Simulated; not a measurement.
# CH5NO2W: results and run times by method

CH5NO2W (SMILES [CH3][W]([NH2])(=[O])=[O]) has 10 atoms, and is taken here as neutral and with spin multiplicity 1. A run at the CCSD(T)/def2-TZVPP level (250 basis functions) took 4.0 min, on 4 threads of an Arm Neoverse V2. Every run below took under five minutes.

Neighbour distances include: W–O 1.71 Å, W–N 1.94 Å, W–C 2.12 Å, N–H 1.01 Å. Single points, computed with an electronic-structure code. Settings: def2-TZVPP (250 functions); core potential. Each one ran with 4 threads of an Arm Neoverse V2.

| Method | Energy (hartree) | Correlation energy (hartree) | HOMO–LUMO gap (eV) | Dipole (D) | Wall time | Notes |
| --- | --- | --- | --- | --- | --- | --- |
| LDA | −311.69241 | – | 4.67 | – | 1.1 s |  |
| BLYP-D4 | −313.64846 | – | 4.69 | – | 2.2 s |  |
| B97M-V | −313.63058 | – | 5.32 | – | 8.5 s |  |
| r²SCAN-D4 | −313.60567 | – | 5.15 | 4.31 | 4.6 s | also forces |
| CAM-B3LYP-D4 | −313.53726 | – | 9.63 | – | 2.9 s |  |
| HSE06-D4 | −313.38712 | – | 6.31 | – | 3.0 s |  |
| PBE0-D4 | −313.39973 | – | 7.10 | – | 2.7 s |  |
| PBE-QIDH | −313.26297 | – | – | – | 4.9 s | 4 frozen orbitals |
| MP2 | −312.95408 | −1.39331 | – | – | 12 s | 4 frozen orbitals |
| RPA@PBE | −313.50590 | −2.02865 | – | – | 6.0 s | 4 frozen orbitals |
| CCSD(T) | −312.98124 | −1.42047 | – | – | 4.0 min | 4 frozen orbitals |

With matching settings and hardware, PBE-QIDH took about 4.3 times as long as LDA, RPA@PBE about 5.2 times and CCSD(T) about 210 times. No ratio to LDA is drawn for r²SCAN-D4 or MP2, since the runs differ in settings. MP2 gives 98 % of the correlation energy of CCSD(T).

The CCSD(T) run was launched with `dft run in.yaml --threads 4 --pin off --events-out ev --progress --plain --max-ram 10444MiB`.

Times are wall-clock times, each measured once on a shared host, where other jobs can slow it. The program was a development build of December 2026, and later builds may differ in speed. Unless noted, its times include a search for a lower state from other starts. The results hold for the settings shown, and need not be converged.
